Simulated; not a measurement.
# How long does CCSD(T) take for C2H2AlF2?

C2H2AlF2 has 7 atoms, and is taken here as neutral and with spin multiplicity 2. A run at the CCSD(T)/def2-SVP level (84 basis functions) needed 32 s, on 1 thread of an Arm Neoverse V1. Every run below took under a minute.

Neighbour distances: Al–F 1.66 Å, Al–C 1.92 Å, C–C 1.32 Å, C–H 1.09 to 1.11 Å. Single points, run with an electronic-structure code. Settings: def2-SVP (84 functions); unrestricted. Each one ran with 1 thread of an Arm Neoverse V1.

| Method | Energy (hartree) | Correlation energy (hartree) | Wall time | Notes |
| --- | --- | --- | --- | --- |
| PBE | −518.85746 | – | 3.9 s |  |
| r²SCAN | −519.13623 | – | 11 s |  |
| HF | −517.47995 | – | 1.4 s |  |
| B3LYP | −519.31111 | – | 5.1 s |  |
| ωB97M-V | −519.19068 | – | 22 s |  |
| MP2 | −518.13005 | −0.65009 | 1.7 s | 9 frozen orbitals |
| CCSD(T) | −518.18213 | −0.70218 | 32 s | 9 frozen orbitals |

No ratio to PBE is drawn for the higher levels, because of different settings or searches for a lower state. ⟨S²⟩ of the unrestricted determinant reaches 0.94, against 0.75 for a pure spin state. MP2 gives 93 % of the correlation energy of CCSD(T).

The CCSD(T) run was launched with `dft run input.yaml --threads 1 --pin off --max-ram 3480MiB --events-out events.jsonl --progress --plain --runs-dir runs`.

Each time is the wall time of a single run on a host shared with other jobs, which makes it rough. The times of the program are those of a development build of December 2026. Unless noted, its times include a search for a lower state from other starts. Results belong to these settings; their convergence is not shown here.
